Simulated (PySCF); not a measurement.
# C8H8F2 at 2 levels of theory: results, times and hardware

C8H8F2 (SMILES Cc1cccc(C(F)F)c1) has 18 atoms, and is taken here as neutral and with spin multiplicity 1. An NMR calculation at the PBE0/pcSseg-1 level (210 basis functions) finished in 2.4 min in PySCF, on 1 thread of an Intel Xeon at 2.5 GHz.

Neighbour distances: C–F 1.35 Å, C–C 1.39 to 1.50 Å, C–H 1.09 to 1.10 Å. TDDFT calculation with polarisability, computed with PySCF 2.14.0 (with in-house routines). Settings: def2-SVPD (270 functions); density fitting; continuum solvent, chloroform. ωB97X-D (6 singlets) took 4.0 min on 1 thread of an Intel Xeon at 2.5 GHz. Result: lowest singlet excitation 5.32 eV, HOMO–LUMO gap 9.94 eV.

The geometry is the same as above. NMR calculation, run with PySCF 2.14.0 (with in-house routines). Settings: pcSseg-1 (210 functions); density fitting; continuum solvent, cyclohexane. PBE0 took 2.4 min on 1 thread of an Intel Xeon at 2.5 GHz. Result: mean C shielding 64.1 ppm, mean H shielding 25.72 ppm, HOMO–LUMO gap 6.52 eV.

Times are wall-clock times, each measured once on a host shared with other jobs, which makes it rough. Results belong to these settings; their convergence is not shown here.
